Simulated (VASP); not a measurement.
# K2HgTlCl6: results and run times by method

The system is a crystal of composition K2HgTlCl6. A run at the r²SCAN level (10 atoms, 4×4×4 k mesh) took 11 min in VASP, with 1 MPI rank on an AMD EPYC (Zen 5).

Cell: 10 atoms, space group Fm-3m, edges of 7.689 Å, angles of 60°, 32.15 Å³ per atom. Single points with forces and stress, computed with VASP 6.6.1. Settings: a 4×4×4 k mesh; no spin polarisation. Each one ran with 1 MPI rank on an AMD EPYC (Zen 5).

| Method | Basis | Gap (eV) | Pressure (GPa) | Largest force (eV/Å) | Wall time |
| --- | --- | --- | --- | --- | --- |
| PBEsol | PAW (Cl, Hg, K_sv, Tl_d), 500 eV | none | −1.7 | 0.076 | 1.8 min |
| r²SCAN | PAW (Cl, Hg, K_sv, Tl_d), 550 eV | none | −1.1 | 0.058 | 11 min |

No cost ratio is given, since the runs differ in settings. The time of r²SCAN includes a first step with PBE, which took 2.6 min.

Each step of the r²SCAN run was launched with `mpirun -np 1 vasp_std > vasp.out`.

Each time is the wall time of a single run on a shared host, where other jobs can slow it. Results belong to these settings; their convergence is not shown here.
